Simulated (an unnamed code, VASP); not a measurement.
Rb3AlF6 at 2 levels of theory: results, times and hardware

The system is a periodic cell of composition Rb3AlF6. A relaxation of cell and atoms at the r²SCAN+rVV10 level (10 atoms, 4×4×4 k mesh) finished in 62 s in the unnamed code, on 4 threads of an Arm Neoverse V2.

Starting cell: 10 atoms, edges of 6.491, 6.491 and 6.800 Å, angles of 90.1°, 90.1° and 120°, 24.81 Å³ per atom. Relaxation of cell and atoms, computed with the unnamed code. Settings: plane waves to 500 eV with PAW; a 4×4×4 k mesh; no spin polarisation. r²SCAN+rVV10 took 62 s on 4 threads of an Arm Neoverse V2. Result: relaxed volume 24.71 Å³/atom, gap 5.99 eV.

The cell is the same as at the start above. Single point with forces, stress and fields on a grid, run with VASP 6.6.1. Settings: plane waves to 600 eV with PAW (Al, F, Rb_sv); a 4×4×4 k mesh; no spin polarisation; PBEsol. Result: gap 5.46 eV, pressure 0.0 GPa, largest force 0.029 eV/Å.

The r²SCAN+rVV10 run was launched with:
    dft run input.yaml --threads 4 --pin off --max-ram 4608MiB --backend cpu --events-out ev --progress --plain --runs-dir out

Times are wall-clock times, each measured once on a shared host, where other jobs can slow it. The unnamed code was a development build of December 2026, and later builds may differ in speed. Gaps are read on the k mesh, which can miss the band edges. Results belong to these settings; their convergence is not shown here.
